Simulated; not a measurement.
How long does CCSD(T) take for SiSbH5O2Cl?

SiSbH5O2Cl (SMILES O[SiH](Cl)[OH+][SbH2]) has 10 atoms, and is taken here with a charge of +1 and with spin multiplicity 1. A run at the CCSD(T)/def2-SVP level (115 basis functions) finished in 9.3 s, on 2 threads of an Intel Xeon 6975P-C (Granite Rapids). Every run below took under ten seconds.

Neighbour distances include: Sb–O 2.24 Å, Si–Cl 2.06 Å, Si–O 1.64 to 1.77 Å, Sb–H 1.74 Å. Single points, run with an electronic-structure code. Settings: core potential. Each one ran with 2 threads of an Intel Xeon 6975P-C (Granite Rapids).

Method   Basis                       Energy (hartree)  Correlation energy (hartree)  HOMO–LUMO gap (eV)  Wall time  Notes
PBE0     def2-SVPD (169 functions)   −1142.49417       –                             5.57                4.2 s      also forces
MP2      def2-TZVPP (266 functions)  −1141.45429       −1.12951                      –                   5.7 s      16 frozen orbitals
CCSD(T)  def2-SVP (115 functions)    −1140.63819       −0.78360                      –                   9.3 s      16 frozen orbitals

No ratio to PBE0/def2-SVPD is drawn for MP2/def2-TZVPP or CCSD(T)/def2-SVP, since the runs differ in settings.

The CCSD(T)/def2-SVP run was launched with:
    dft run input.yaml --threads 2 --pin off --max-ram 4350MiB --events-out events.jsonl --progress --plain --runs-dir runs

Each time is the wall time of a single run on a shared host, where other jobs can slow it. The times of the program are those of a development build of December 2026. Unless noted, its times include a search for a lower state from other starts. The results hold for the settings shown, and need not be converged.
